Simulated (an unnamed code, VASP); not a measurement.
What r²SCAN cost for Co2N

The system is a crystal of composition Co2N. A relaxation of cell and atoms at the r²SCAN level (3 atoms, 18×18×18 k mesh) needed 3.6 min in the unnamed code, on 1 thread of an Intel Xeon Platinum 8259CL (Cascade Lake).

Starting cell: 3 atoms, space group R-3m, edges of 4.426 Å, angles of 35.9°, 8.87 Å³ per atom. Relaxation of cell and atoms, run with the unnamed code. Settings: plane waves to 500 eV with PAW; an 18×18×18 k mesh; no spin polarisation. r²SCAN took 3.6 min on 1 thread of an Intel Xeon Platinum 8259CL (Cascade Lake). Result: relaxed volume 8.89 Å³/atom, no gap.

Another cell: 3 atoms, space group R-3m, edges of 4.364 Å, angles of 36.7°, 8.85 Å³ per atom. Single point with forces, stress, populations and fields on a grid, run with VASP 6.6.1. Settings: plane waves to 600 eV with PAW (Co, N); a 9×9×9 k mesh; spin-polarised; PBEsol. Result: no gap, pressure −0.1 GPa, largest force 0.049 eV/Å.

The r²SCAN run was launched with:
    dft run input.yaml --threads 1 --pin off --max-ram 2560MiB --backend cpu --events-out ev --progress --plain --runs-dir out

Times are wall-clock times, each measured once on a shared host, where other jobs can slow it. The times of the unnamed code are those of a development build of December 2026. The results hold for the settings shown, and need not be converged.
